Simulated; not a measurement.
# How long does CCSD(T) take for C3H9NSeSi?

C3H9NSeSi (SMILES N[SiH]1CC[Se]C1) has 15 atoms, and is taken here as neutral and with spin multiplicity 1. A run at the CCSD(T)/def2-SVP level (151 basis functions) took 41 s, on 4 threads of an Arm Neoverse V1.

Neighbour distances include: C–Se 1.98 to 1.99 Å, Si–N 1.74 Å, Si–C 1.90 to 1.91 Å, C–C 1.53 Å. Single points, run with an electronic-structure code. Each one ran with 4 threads of an Arm Neoverse V1.

| Method | Basis | Energy (hartree) | Correlation energy (hartree) | Wall time | Notes |
| --- | --- | --- | --- | --- | --- |
| MP2 | def2-TZVPP (340 functions) | −2863.31593 | −1.12685 | 13 s | 18 frozen orbitals |
| CCSD(T) | def2-SVP (151 functions) | −2862.59974 | −1.01315 | 41 s | 18 frozen orbitals |

No cost ratio is given, since the runs differ in settings.

Another geometry was used too. Neighbour distances include: C–Se 1.97 Å, Si–N 1.72 Å, Si–C 1.91 to 1.92 Å, C–C 1.52 Å. Single point, run with an electronic-structure code. Settings: def2-SVP (151 functions); no search from other starts. r²SCAN-D4 took 2.4 s on 4 threads of an Arm Neoverse V1. Result: energy −2864.92517 hartree.

The CCSD(T)/def2-SVP run was launched with `dft run input.yaml --threads 4 --pin off --max-ram 7830MiB --events-out events.jsonl --progress --plain --runs-dir runs`.

Times are wall-clock times, each measured once on a shared host, where other jobs can slow it. The program was a development build of December 2026, and later builds may differ in speed. Unless noted, its times include a search for a lower state from other starts. The results hold for the settings shown, and need not be converged.
